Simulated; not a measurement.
# SiN2H6O: results and run times by method

SiN2H6O (SMILES N.N[SiH]=O) has 10 atoms, and is taken here as neutral and with spin multiplicity 1. A run at the r²SCAN-D4/def2-SVP level (90 basis functions) finished in 1.6 s, on 1 thread of an Intel Xeon Platinum 8488C (Sapphire Rapids).

Neighbour distances: Si–O 1.51 Å, Si–N 1.69 Å, Si–H 1.45 Å, N–H 1.00 to 1.02 Å. No bond of normal length joins NH3 and SiNH3O, which come within 2.03 Å. Single points, computed with an electronic-structure code. Hardware for each run: 1 thread of an Intel Xeon Platinum 8488C (Sapphire Rapids).
- r²SCAN-D4 (def2-SVP, 90 functions; no search from other starts): 1.6 s; energy −477.50511 hartree
- HF (STO-3G, 30 functions): 0.16 s; energy −470.32136 hartree

No ratio is drawn from the two times, since the runs differ in settings.

The r²SCAN-D4/def2-SVP run was launched with `dft run input.yaml --threads 1 --pin off --max-ram 2610MiB --events-out events.jsonl --progress --plain --runs-dir runs`.

Each time is the wall time of a single run on a shared host, where other jobs can slow it. The times of the program are those of a development build of December 2026. Unless noted, its times include a search for a lower state from other starts. Results belong to these settings; their convergence is not shown here.
